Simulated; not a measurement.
# Timings for W3In: PBE and r²SCAN

The system is a crystal of composition W3In. A run at the r²SCAN level (4 atoms, 14×14×4 k mesh) needed 18 s, on 1 thread of an Intel Xeon 6975P-C (Granite Rapids). Every run below took under a minute.

Starting cell: 4 atoms, space group Cmmm, edges of 2.920, 2.920 and 9.431 Å, angles of 90°, 90° and 108°, 19.11 Å³ per atom. Relaxation of cell and atoms, run with an electronic-structure code. Settings: plane waves to 420 eV with PAW; a 7×7×2 k mesh; no spin polarisation. PBE took 12 s on 1 thread of an Intel Xeon 6975P-C (Granite Rapids). Result: relaxed volume 17.33 Å³/atom, no gap.

Another cell: 4 atoms, space group Cmmm, edges of 2.833, 2.833 and 9.214 Å, angles of 90°, 90° and 110.5°, 17.32 Å³ per atom. Single point with forces and stress, run with an electronic-structure code. Settings: plane waves to 500 eV with PAW; a 14×14×4 k mesh; no spin polarisation. r²SCAN took 18 s on 1 thread of an Intel Xeon 6975P-C (Granite Rapids). Result: no gap, pressure −4.0 GPa.

The r²SCAN run was launched with `dft run input.yaml --threads 1 --pin off --max-ram 2560MiB --backend cpu --events-out ev --progress --plain --runs-dir out`.

Times are wall-clock times, each measured once on a shared host, where other jobs can slow it. The program was a development build of December 2026, and later builds may differ in speed. The results hold for the settings shown, and need not be converged.
